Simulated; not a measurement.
# Ta3O5: results and run times by method

Ta3O5 has 8 atoms, and is taken here as neutral and with spin multiplicity 2. A run at the RPA@PBE/def2-TZVP level (275 basis functions) took 29 s, on 4 threads of an Arm Neoverse V2, building on an earlier run. Every run below took under five minutes.

Neighbour distances: Ta–Ta 2.60 to 2.67 Å, Ta–O 1.95 to 1.99 Å. Single points, run with an electronic-structure code. Settings: def2-TZVP (275 functions); unrestricted; no search from other starts; core potential; started from an earlier run. Hardware for each run: 4 threads of an Arm Neoverse V2.

| Method | Energy (hartree) | Correlation energy (hartree) | Dipole (D) | Wall time | Notes |
| --- | --- | --- | --- | --- | --- |
| PBE-D4 | −547.41462 | – | 1.52 | 26 s | also forces |
| B97M-V | −547.54778 | – | – | 2.0 min |  |
| r²SCAN-D4 | −547.58693 | – | – | 58 s |  |
| PBE0-D4 | −547.21053 | – | – | 82 s |  |
| PBE-QIDH | −546.82119 | – | – | 38 s | 5 frozen orbitals |
| MP2 | −546.12711 | −2.25028 | – | 19 s | 5 frozen orbitals |
| RPA@PBE | −546.89722 | −3.26729 | – | 29 s | 5 frozen orbitals |

No ratio to PBE-D4 is drawn for the higher levels, since the runs differ in settings. ⟨S²⟩ of the unrestricted determinant reaches 1.83, against 0.75 for a pure spin state.

The RPA@PBE run was launched with `dft run in.yaml --threads 4 --pin off --events-out ev --progress --plain --max-ram 4787MiB`.

Each time is the wall time of a single run on a shared host, where other jobs can slow it. The times of the program are those of a development build of December 2026. The results hold for the settings shown, and need not be converged.
